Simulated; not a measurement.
# BSiH3Cl: results and run times by method

BSiH3Cl has 6 atoms, and is taken here with a charge of +1 and with spin multiplicity 1. A run at the r²SCAN-D4/def2-SVP level (65 basis functions) took 3.3 s, on 1 thread of an AMD EPYC (Zen 3). Every run below took under ten seconds.

Neighbour distances: Si–Cl 2.37 Å, B–Cl 1.69 Å, Si–H 1.48 Å, B–H 1.17 Å. Single points, run with an electronic-structure code. Each one ran with 1 thread of an AMD EPYC (Zen 3).
- r²SCAN-D4 (def2-SVP, 65 functions; no search from other starts): 3.3 s; energy −775.65238 hartree, HOMO–LUMO gap 2.76 eV
- HF (STO-3G, 26 functions): 0.39 s; energy −766.06933 hartree

No cost ratio is given, since the runs differ in settings.

The r²SCAN-D4/def2-SVP run was launched with `dft run input.yaml --threads 1 --pin off --max-ram 2610MiB --events-out events.jsonl --progress --plain --runs-dir runs`.

Times are wall-clock times, each measured once on a host shared with other jobs, which makes it rough. The program was a development build of December 2026, and later builds may differ in speed. Unless noted, its times include a search for a lower state from other starts. Results belong to these settings; their convergence is not shown here.
